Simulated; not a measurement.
The cost of calculations on CH6F2OSSi2

CH6F2OSSi2 (SMILES CO[SiH](F)S[SiH2]F) has 13 atoms, and is taken here as neutral and with spin multiplicity 1. A run at the CCSD(T)/def2-TZVPP level (334 basis functions) needed 9.5 s, on one NVIDIA H100 GPU and 2 threads of an AMD EPYC 7R13 (Zen 3).

Neighbour distances include: Si–S 2.12 to 2.13 Å, Si–F 1.58 to 1.60 Å, Si–O 1.61 Å, C–O 1.41 Å. Single points, computed with an electronic-structure code. Each one ran with one NVIDIA H100 GPU and 2 threads of an AMD EPYC 7R13 (Zen 3).

Method     Basis                       Energy (hartree)  Correlation energy (hartree)  HOMO–LUMO gap (eV)  Dipole (D)  Wall time  Notes
PBE-D4     def2-TZVPP (334 functions)  −1293.41520       –                             5.87                1.62        2.2 s      also forces
r²SCAN-D4  def2-TZVPP (334 functions)  −1293.99117       –                             6.53                1.70        2.7 s      also forces
B3LYP-D4   def2-TZVPP (334 functions)  −1294.28838       –                             7.53                1.76        3.2 s      also forces
PBE0-D4    def2-TZVPP (334 functions)  −1293.51274       –                             7.99                –           2.4 s
ωB97X-V    def2-TZVPP (334 functions)  −1293.95280       –                             12.40               –           5.5 s
B2PLYP     def2-TZVPP (334 functions)  −1293.65264       –                             –                   –           2.0 s      19 frozen orbitals
MP2        def2-QZVPP (618 functions)  −1292.39550       −1.43367                      –                   –           4.5 s      19 frozen orbitals
CCSD(T)    def2-TZVPP (334 functions)  −1292.33307       −1.41657                      –                   –           9.5 s      19 frozen orbitals

No ratio to PBE-D4/def2-TZVPP is drawn for the higher levels, because of different settings or a GPU on a shared host.

The CCSD(T)/def2-TZVPP run was launched with:
    dft run in.yaml --threads 2 --pin off --events-out ev --progress --plain --max-ram 22528MiB --backend cuda --devices 0, --max-vram 18GiB

Each time is the wall time of a single run on a host shared with other jobs, which makes it rough. Other jobs may have used the GPU too. The program was a development build of December 2026, and later builds may differ in speed. Unless noted, its times include a search for a lower state from other starts. Results belong to these settings; their convergence is not shown here.
